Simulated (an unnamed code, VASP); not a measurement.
# BaMgH4: results and run times by method

The system is a crystal of composition BaMgH4. A relaxation of cell and atoms at the r²SCAN+rVV10 level (12 atoms, 6×6×4 k mesh) took 29 s in the unnamed code, on one NVIDIA H100 GPU and 2 threads of an AMD EPYC 7R13 (Zen 3).

Starting cell: 12 atoms, space group Cmcm, edges of 7.010, 7.010 and 5.622 Å, angles of 90°, 90° and 145.9°, 12.90 Å³ per atom. Relaxation of cell and atoms, run with the unnamed code. Settings: plane waves to 500 eV with PAW; a 6×6×4 k mesh; no spin polarisation. r²SCAN+rVV10 took 29 s on one NVIDIA H100 GPU and 2 threads of an AMD EPYC 7R13 (Zen 3). Result: relaxed volume 13.29 Å³/atom, gap 2.81 eV.

The cell is the same as at the start above. Single point with forces and stress, run with VASP 6.6.1. Settings: plane waves to 600 eV with PAW (Ba_sv, H, Mg); a 6×6×4 k mesh; no spin polarisation; PBEsol. Result: gap 2.00 eV, pressure 0.5 GPa, largest force 0.021 eV/Å.

Times are wall-clock times, each measured once on a host shared with other jobs, which makes it rough. Other jobs may have used the GPU too. The unnamed code was a development build of December 2026, and later builds may differ in speed. Gaps are read on the k mesh, which can miss the band edges. Results belong to these settings; their convergence is not shown here.
